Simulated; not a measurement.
# What PBE and PBE0 cost for Cu2Al

Cu2Al has 3 atoms, and is taken here with a charge of −1 and with spin multiplicity 3, which need not be its ground state. A run at the PBE0-D4/def2-TZVPD level (139 basis functions) needed 1.6 s, on 4 threads of an AMD EPYC 9R45 (Zen 5).

Neighbour distances: Cu–Cu 2.35 Å, Cu–Al 2.48 Å. Single points, computed with an electronic-structure code. Settings: def2-TZVPD (139 functions); unrestricted; no search from other starts. Hardware for each run: 4 threads of an AMD EPYC 9R45 (Zen 5).

| Method | Energy (hartree) | Wall time | Notes |
| --- | --- | --- | --- |
| PBE-D4 | −3522.91484 | 0.95 s | started from an earlier run |
| r²SCAN-D4 | −3523.46545 | 2.4 s | started from an earlier run |
| PBE0-D4 | −3522.90809 | 1.6 s |  |

No ratio to PBE-D4 is drawn for r²SCAN-D4 or PBE0-D4, because of different settings or a start from an earlier run. The highest filled level lies above zero in at least one run, where the extra charge is then held only by the finite basis.

The PBE0-D4 run was launched with `dft run in.yaml --threads 4 --pin off --events-out ev --progress --plain --max-ram 3916MiB`.

Each time is the wall time of a single run on a host shared with other jobs, which makes it rough. The times of the program are those of a development build of December 2026. Results belong to these settings; their convergence is not shown here.
